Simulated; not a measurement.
# Timings for ScCu31I32: PBEsol and HSE06

The system is a supercell of composition ScCu31I32. A run at the HSE06 level (64 atoms, 1×1×1 shifted k mesh) finished in 94 s, on one NVIDIA GB200 GPU and 8 threads of an Arm Neoverse V2. Every run below took under five minutes.

Cell: 64 atoms, edges of 11.882 Å, angles of 90°, 26.21 Å³ per atom. Single point with forces, populations and analysis of states, run with an electronic-structure code. Settings: plane waves to 420 eV with PAW; a 1×1×1 shifted k mesh; no spin polarisation; symmetry off. HSE06 took 94 s on one NVIDIA GB200 GPU and 8 threads of an Arm Neoverse V2. Result: gap 0.54 eV, largest force 0.112 eV/Å.

Starting cell: 64 atoms, edges of 11.882 Å, angles of 90°, 26.21 Å³ per atom. Its atoms' positions may differ from those above. Relaxation of the atoms, computed with an electronic-structure code. Further output: populations. Settings: plane waves to 420 eV with PAW; a 1×1×1 shifted k mesh; no spin polarisation; symmetry off. PBEsol took 9.7 s on one NVIDIA GB200 GPU and 8 threads of an Arm Neoverse V2. Result: no gap.

The HSE06 run was launched with `dft run in.yaml --threads 8 --pin off --max-ram 118750MiB --runs-dir r --events-out ev --progress --plain --backend cuda --devices 0, --max-vram 170GiB`.

Each time is the wall time of a single run on a host shared with other jobs, which makes it rough. Other jobs may have used the GPU too. The times of the program are those of a development build of December 2026. Gaps lie between the cell's highest filled and lowest empty level on the k mesh. The 1×1×1 mesh is coarse, and a denser one would cost more. The results hold for the settings shown, and need not be converged.
